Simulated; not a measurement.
# The cost of calculations on C3H6AlLi

C3H6AlLi has 11 atoms, and is taken here as neutral and with spin multiplicity 1. A run at the r²SCAN-D4/def2-SVP level (99 basis functions) finished in 5.7 s, on 2 threads of an AMD EPYC (Zen 3). Every run below took under ten seconds.

Neighbour distances include: Al–C 1.97 Å, C–C 1.35 to 1.46 Å, Li–C 1.94 to 2.48 Å, Al–H 1.56 Å. Single points, run with an electronic-structure code. Hardware for each run: 2 threads of an AMD EPYC (Zen 3).

| Method | Basis | Energy (hartree) | Wall time | Notes |
| --- | --- | --- | --- | --- |
| r²SCAN-D4 | def2-SVP (99 functions) | −367.53776 | 5.7 s | no search from other starts |
| HF | STO-3G (35 functions) | −361.97797 | 1.1 s |  |

No ratio is drawn from the two times, since the runs differ in settings.

The r²SCAN-D4/def2-SVP run was launched with `dft run input.yaml --threads 2 --pin off --max-ram 4350MiB --events-out events.jsonl --progress --plain --runs-dir runs`.

Times are wall-clock times, each measured once on a shared host, where other jobs can slow it. The program was a development build of December 2026, and later builds may differ in speed. Unless noted, its times include a search for a lower state from other starts. Results belong to these settings; their convergence is not shown here.
